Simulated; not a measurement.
The cost of calculations on SiPHCl

SiPHCl has 4 atoms, and is taken here as neutral and with spin multiplicity 2. A run at the CCSDT(Q)/cc-pVDZ level (59 basis functions) took 4.9 min, on 1 thread of an Arm Neoverse V2.

Neighbour distances: Si–Cl 2.07 Å, Si–P 2.28 Å, P–H 1.43 Å. Single points, computed with an electronic-structure code.

Method    Basis                    Energy (hartree)  Correlation energy (hartree)  Wall time  Hardware                                            Notes
BLYP      cc-pVDZ (59 functions)   −1091.61600       –                             3.1 s      1 thread, Arm Neoverse V2                           unrestricted
PBE       cc-pVDZ (59 functions)   −1091.12840       –                             3.2 s      1 thread, Arm Neoverse V2                           unrestricted
r²SCAN    cc-pVDZ (59 functions)   −1091.53655       –                             8.0 s      1 thread, Arm Neoverse V2                           unrestricted
HF        cc-pVDZ (59 functions)   −1089.74587       –                             3.4 s      1 thread, Arm Neoverse V2                           unrestricted
B3LYP     cc-pVDZ (59 functions)   −1091.67137       –                             3.5 s      1 thread, Arm Neoverse V2                           unrestricted
PBE0      cc-pVDZ (59 functions)   −1091.21964       –                             4.0 s      1 thread, Arm Neoverse V2                           unrestricted
ωB97M-V   cc-pVDZ (59 functions)   −1091.55864       –                             16 s       1 thread, Arm Neoverse V2                           unrestricted
B2PLYP    cc-pVDZ (59 functions)   −1091.21386       –                             6.5 s      1 thread, Arm Neoverse V2                           15 frozen orbitals; unrestricted
MP2       cc-pVDZ (59 functions)   −1090.04453       −0.29866                      3.4 s      1 thread, Arm Neoverse V2                           15 frozen orbitals; unrestricted
RPA@PBE   cc-pVDZ (59 functions)   −1090.26394       −0.55537                      5.5 s      1 thread, Arm Neoverse V2                           15 frozen orbitals; unrestricted
CCSD(T)   cc-pVDZ (59 functions)   −1090.10687       −0.36100                      20 s       1 thread, Arm Neoverse V2                           15 frozen orbitals; unrestricted
CCSD(T)   cc-pVTZ (116 functions)  −1090.26531       −0.48435                      9.5 s      1 × NVIDIA H100 + 2 threads, AMD EPYC 7R13 (Zen 3)  15 frozen orbitals; restricted open-shell; also forces
CCSDT(Q)  cc-pVDZ (59 functions)   −1090.10983       −0.36396                      4.9 min    1 thread, Arm Neoverse V2                           15 frozen orbitals; unrestricted

No ratio to PBE/cc-pVDZ is drawn for the higher levels, because of different hardware or settings or searches for a lower state. ⟨S²⟩ of the unrestricted determinant reaches 1.12, against 0.75 for a pure spin state. CCSDT(Q)/cc-pVDZ lies 2.96 millihartree below CCSD(T)/cc-pVDZ. The T1 diagnostic reaches 0.072, so coupled cluster is less dependable here than usual.

The CCSDT(Q)/cc-pVDZ run was launched with:
    dft run in.yaml --threads 1 --pin off --events-out ev --progress --plain --max-ram 2393MiB

Each time is the wall time of a single run on a shared host, where other jobs can slow it. Other jobs may have used the GPU too. The program was a development build of December 2026, and later builds may differ in speed. Unless noted, its times include a search for a lower state from other starts. The results hold for the settings shown, and need not be converged.
